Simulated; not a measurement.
CH5SeSi at 2 levels of theory: results, times and hardware

CH5SeSi (SMILES C[Se][SiH2]) has 8 atoms, and is taken here as neutral and with spin multiplicity 4, which need not be its ground state. A run at the PBE0/aug-pcseg-2 level (270 basis functions) took 9.5 s, on 4 threads of an Arm Neoverse V1.

Neighbour distances: Si–Se 2.26 Å, C–Se 1.96 Å, Si–H 1.49 to 1.50 Å, C–H 1.09 Å. Single points, run with an electronic-structure code. Settings: unrestricted. Each one ran with 4 threads of an Arm Neoverse V1.

Method  Basis                         Energy (hartree)  Dipole (D)  Wall time  Notes
B97     x2c-TZVPPall (191 functions)  −2760.75275       –           14 s
PBE0    aug-pcseg-2 (270 functions)   −2731.56941       0.22        9.5 s      no search from other starts; also forces

No cost ratio is given, since the runs differ in settings.

The PBE0/aug-pcseg-2 run was launched with:
    dft run in.yaml --threads 4 --pin off --events-out ev --progress --plain --max-ram 10444MiB

Each time is the wall time of a single run on a shared host, where other jobs can slow it. The program was a development build of December 2026, and later builds may differ in speed. Unless noted, its times include a search for a lower state from other starts. The results hold for the settings shown, and need not be converged.
